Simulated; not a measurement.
# CS: results and run times by method

CS has 2 atoms, and is taken here with a charge of +1 and with spin multiplicity 6, which need not be its ground state. A run at the CCSD(T)/def2-QZVPP level (127 basis functions) needed 3.5 s, on 4 threads of an Arm Neoverse V1. Every run below took under a minute.

Neighbour distances: C–S 1.65 Å. Single points, run with an electronic-structure code.

| Method | Basis | Energy (hartree) | Correlation energy (hartree) | Wall time | Hardware | Notes |
| --- | --- | --- | --- | --- | --- | --- |
| PBE | 6-31G (22 functions) | −435.27631 | – | 0.39 s | 1 thread, Arm Neoverse V1 | unrestricted |
| r²SCAN | 6-31G (22 functions) | −435.46564 | – | 1.2 s | 1 thread, Arm Neoverse V1 | unrestricted; also forces |
| HF | 6-31G (22 functions) | −434.75693 | – | 0.12 s | 1 thread, Arm Neoverse V1 | unrestricted |
| B3LYP | 6-31G (22 functions) | −435.51158 | – | 0.48 s | 1 thread, Arm Neoverse V1 | unrestricted |
| CAM-B3LYP | 6-31G (22 functions) | −435.48419 | – | 0.57 s | 1 thread, Arm Neoverse V1 | unrestricted |
| r²SCAN0 | 6-31G (22 functions) | −435.46494 | – | 1.2 s | 1 thread, Arm Neoverse V1 | unrestricted |
| B2PLYP | 6-31G (22 functions) | −435.30454 | – | 0.57 s | 1 thread, Arm Neoverse V1 | 6 frozen orbitals; unrestricted |
| MP2 | def2-mTZVP (41 functions) | −435.01144 | −0.17858 | 0.18 s | 1 thread, Arm Neoverse V1 | no frozen orbitals; restricted open-shell; density fitting |
| RPA@PBE | 6-31G (22 functions) | −434.85595 | −0.10633 | 0.45 s | 1 thread, Arm Neoverse V1 | 6 frozen orbitals; unrestricted |
| FIC-NEVPT4(SD)(9,8) | STO-3G (14 functions) | −430.12384 | – | 0.60 s | 1 thread, Arm Neoverse V1 | frozen core; restricted open-shell; no search from other starts |
| CCSD(T) | 6-31G (22 functions) | −434.81103 | −0.05410 | 0.48 s | 1 thread, Arm Neoverse V1 | 6 frozen orbitals; unrestricted; also forces |
| CCSD(T) | def2-QZVPP (127 functions) | −435.07768 | −0.21325 | 3.5 s | 4 threads, Arm Neoverse V1 | 6 frozen orbitals; unrestricted |
| CCSDT(Q) | 6-31G (22 functions) | −434.81125 | −0.05431 | 1.8 s | 1 thread, Arm Neoverse V1 | 6 frozen orbitals; unrestricted |
| CCSDTQ | 6-31G (22 functions) | −434.81126 | −0.05432 | 16 s | 1 thread, Arm Neoverse V1 | 6 frozen orbitals; unrestricted |
| full CI | 6-31G (22 functions) | −434.81121 | – | 4.2 s | 1 thread, Arm Neoverse V1 | 6 frozen orbitals; restricted open-shell |

No ratio to PBE/6-31G is drawn for the higher levels, because of different hardware or settings or searches for a lower state. CCSDTQ/6-31G lies 0.23 millihartree below CCSD(T)/6-31G.

The CCSD(T)/def2-QZVPP run was launched with `dft run in.yaml --threads 4 --pin off --events-out ev --progress --plain --max-ram 9574MiB`.

Times are wall-clock times, each measured once on a host shared with other jobs, which makes it rough. The program was a development build of December 2026, and later builds may differ in speed. Unless noted, its times include a search for a lower state from other starts. The results hold for the settings shown, and need not be converged.
